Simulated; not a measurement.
# Timings for Sn7: PBE, RPA@PBE and more

Sn7 has 7 atoms, and is taken here as neutral and with spin multiplicity 1. A run at the RPA@PBE/def2-SVP level (182 basis functions) finished in 16 s, on 4 threads of an Arm Neoverse V1, building on an earlier run. Every run below took under a minute.

Neighbour distances: Sn–Sn 3.07 to 3.22 Å. Single points, run with an electronic-structure code. Settings: no search from other starts. Each run used 4 threads of an Arm Neoverse V1.

| Method | Basis | Energy (hartree) | Correlation energy (hartree) | HOMO–LUMO gap (eV) | Wall time | Notes |
| --- | --- | --- | --- | --- | --- | --- |
| PBE-D4 | def2-SVP (182 functions) | −1500.44509 | – | 1.47 | 4.4 s | core potential; started from an earlier run |
| r²SCAN-D4 | def2-TZVP (350 functions) | −1501.01872 | – | 1.65 | 25 s | core potential; started from an earlier run; also forces |
| HF | STO-3G (189 functions) | −41743.22405 | – | 6.85 | 18 s |  |
| PBE0-D4 | def2-SVP (182 functions) | −1500.47860 | – | 2.68 | 11 s | core potential; started from an earlier run |
| B2PLYP | def2-TZVP (350 functions) | −1499.00836 | – | – | 53 s | 28 frozen orbitals; core potential; started from an earlier run |
| MP2 | def2-SVP (182 functions) | −1494.43272 | −0.77946 | – | 11 s | 28 frozen orbitals; core potential; started from an earlier run |
| RPA@PBE | def2-SVP (182 functions) | −1494.70707 | −1.13985 | – | 16 s | 28 frozen orbitals; core potential; started from an earlier run |

No ratio to PBE-D4/def2-SVP is drawn for the higher levels, because of different settings or a start from an earlier run.

The RPA@PBE/def2-SVP run was launched with `dft run in.yaml --threads 4 --pin off --events-out ev --progress --plain --max-ram 4787MiB`.

Times are wall-clock times, each measured once on a shared host, where other jobs can slow it. The times of the program are those of a development build of December 2026. Results belong to these settings; their convergence is not shown here.
